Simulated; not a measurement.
# How long does CCSD(T) take for C5H6BCl?

C5H6BCl (SMILES CB1C=CC(Cl)=C1) has 13 atoms, and is taken here as neutral and with spin multiplicity 1. A run at the CCSD(T)/def2-SVP level (132 basis functions) finished in 13 s, on 2 threads of an Intel Xeon 6975P-C (Granite Rapids). Every run below took under a minute.

Neighbour distances: C–Cl 1.73 Å, C–C 1.35 to 1.52 Å, B–C 1.56 to 1.61 Å, C–H 1.10 to 1.12 Å. Single points, run with an electronic-structure code. Hardware for each run: 2 threads of an Intel Xeon 6975P-C (Granite Rapids).

| Method | Basis | Energy (hartree) | Correlation energy (hartree) | Wall time | Notes |
| --- | --- | --- | --- | --- | --- |
| MP2 | def2-TZVPP (312 functions) | −678.14854 | −1.07992 | 13 s | 11 frozen orbitals |
| CCSD(T) | def2-SVP (132 functions) | −677.64074 | −0.96735 | 13 s | 11 frozen orbitals |

No ratio is drawn from the two times, since the runs differ in settings.

Another geometry was used too. Neighbour distances: C–Cl 1.71 Å, C–C 1.33 to 1.49 Å, B–C 1.56 to 1.59 Å, C–H 1.08 to 1.09 Å. Single point, computed with an electronic-structure code. Settings: def2-SVP (132 functions); no search from other starts. r²SCAN-D4 took 1.7 s on 2 threads of an Intel Xeon 6975P-C (Granite Rapids). Result: energy −678.68411 hartree, HOMO–LUMO gap 2.19 eV.

The CCSD(T)/def2-SVP run was launched with `dft run input.yaml --threads 2 --pin off --max-ram 5220MiB --events-out events.jsonl --progress --plain --runs-dir runs`.

Times are wall-clock times, each measured once on a host shared with other jobs, which makes it rough. The program was a development build of December 2026, and later builds may differ in speed. Unless noted, its times include a search for a lower state from other starts. The results hold for the settings shown, and need not be converged.
